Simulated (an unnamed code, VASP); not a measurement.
# PbTeI6 at 2 levels of theory: results, times and hardware

The system is a crystal of composition PbTeI6. A relaxation of cell and atoms at the r²SCAN+rVV10 level (8 atoms, 6×6×2 k mesh) finished in 66 min in VASP, with 1 MPI rank on an AMD EPYC (Zen 5).

Starting cell: 8 atoms, space group P4/mmm, edges of 4.572, 4.572 and 13.337 Å, angles of 90°, 34.84 Å³ per atom. Relaxation of cell and atoms, computed with VASP 6.6.1. Settings: plane waves to 600 eV with PAW (I, Pb_d, Te); a 6×6×2 k mesh; no spin polarisation. r²SCAN+rVV10 took 66 min with 1 MPI rank on an AMD EPYC (Zen 5). Result: relaxed volume 36.24 Å³/atom, no gap.

The time of r²SCAN+rVV10 includes a first step with PBE, which took 2.9 min.

Starting cell: 8 atoms, space group P4/mmm, edges of 5.561, 5.561 and 12.382 Å, angles of 90°, 47.87 Å³ per atom. Relaxation of cell and atoms, run with the unnamed code. Further output: fields on a grid. Settings: plane waves to 420 eV with PAW; a 4×4×2 k mesh; no spin polarisation; PBEsol. Result: relaxed volume 34.84 Å³/atom, no gap.

Each step of the r²SCAN+rVV10 run was launched with `mpirun -np 1 vasp_std > vasp.out`.

Each time is the wall time of a single run on a host shared with other jobs, which makes it rough. The unnamed code was a development build of December 2026. Results belong to these settings; their convergence is not shown here.
